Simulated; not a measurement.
The cost of calculations on C2H10FNSi

C2H10FNSi has 15 atoms, and is taken here as neutral and with spin multiplicity 1. A run at the CCSD(T)/def2-TZVPP level (306 basis functions) finished in 2.5 min, on 8 threads of an AMD EPYC 7B13 (Zen 3).

Neighbour distances include: Si–F 1.69 Å, Si–N 2.03 Å, C–N 1.46 Å, Si–H 1.49 to 1.54 Å. The geometry need not be a minimum. Single points, computed with an electronic-structure code. Each one ran with 8 threads of an AMD EPYC 7B13 (Zen 3).

Method     Basis                       Energy (hartree)  Correlation energy (hartree)  HOMO–LUMO gap (eV)  Wall time  Notes
LDA        def2-TZVPP (306 functions)  −523.40621        –                             –                   1.0 s
PBE-D4     def2-TZVPP (306 functions)  −526.01902        –                             –                   1.5 s
B97M-V     def2-TZVPP (306 functions)  −526.32950        –                             –                   4.7 s
r²SCAN-D4  def2-TZVPP (306 functions)  −526.29823        –                             –                   2.4 s
HF         STO-3G (39 functions)       −517.93616        –                             –                   0.15 s
B3LYP-D4   def2-TZVPP (306 functions)  −526.49744        –                             –                   1.8 s
PBE0-D4    def2-TZVPP (306 functions)  −526.07020        –                             7.52                2.0 s
ωB97M-V    def2-TZVPP (306 functions)  −526.31827        –                             –                   4.6 s
B2PLYP     def2-TZVPP (306 functions)  −526.14733        –                             –                   3.8 s      9 frozen orbitals
MP2        def2-QZVPP (598 functions)  −525.57561        −1.05328                      –                   18 s       9 frozen orbitals
RPA@PBE    def2-TZVPP (306 functions)  −526.07021        −1.63256                      –                   3.8 s      9 frozen orbitals
CCSD(T)    def2-TZVPP (306 functions)  −525.57018        −1.06865                      –                   2.5 min    9 frozen orbitals

On like hardware and at like settings, B2PLYP/def2-TZVPP took about 2.6 times as long as PBE-D4/def2-TZVPP, RPA@PBE/def2-TZVPP about 2.6 times and CCSD(T)/def2-TZVPP about 100 times. No ratio to PBE-D4/def2-TZVPP is drawn for MP2/def2-QZVPP, since the runs differ in settings.

The CCSD(T)/def2-TZVPP run was launched with:
    dft run in.yaml --threads 8 --pin off --events-out ev --progress --plain --max-ram 19148MiB

Each time is the wall time of a single run on a shared host, where other jobs can slow it. The times of the program are those of a development build of December 2026. Unless noted, its times include a search for a lower state from other starts. The results hold for the settings shown, and need not be converged.
